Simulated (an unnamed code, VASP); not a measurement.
# SnC2N2S2: results and run times by method

The system is a periodic cell of composition SnC2N2S2. A relaxation of cell and atoms at the r²SCAN level (14 atoms, 4×3×2 shifted k mesh) needed 7.3 min in the unnamed code, on 2 threads of an Intel Xeon Platinum 8259CL (Cascade Lake), building on an earlier run.

Starting cell: 14 atoms, space group P-1, edges of 4.944, 5.744 and 10.319 Å, angles of 100.4°, 97.3° and 93.2°, 20.35 Å³ per atom. Relaxation of cell and atoms, run with the unnamed code. Further output: DOS, populations and fields on a grid. Settings: plane waves to 500 eV with PAW; a 4×3×2 shifted k mesh; no spin polarisation; started from an earlier run. r²SCAN took 7.3 min on 2 threads of an Intel Xeon Platinum 8259CL (Cascade Lake). Result: relaxed volume 21.04 Å³/atom, gap 2.77 eV.

Another cell: 14 atoms, space group P1, edges of 4.943, 5.743 and 10.317 Å, angles of 100.4°, 97.3° and 93.2°, 20.34 Å³ per atom. Single point with forces, stress and fields on a grid, computed with VASP 6.6.1. Settings: plane waves to 520 eV with PAW (C, N, S, Sn_d); a 3×3×2 k mesh; no spin polarisation; PBE. Result: gap 2.70 eV, pressure −0.3 GPa, largest force 3.103 eV/Å.

The forces show that the atoms are well away from equilibrium.

The r²SCAN run was launched with `dft run input.yaml --threads 2 --pin off --max-ram 3584MiB --backend cpu --events-out ev --progress --plain --runs-dir out`.

Each time is the wall time of a single run on a shared host, where other jobs can slow it. The times of the unnamed code are those of a development build of December 2026. Gaps are read on the k mesh, which can miss the band edges. The results hold for the settings shown, and need not be converged.
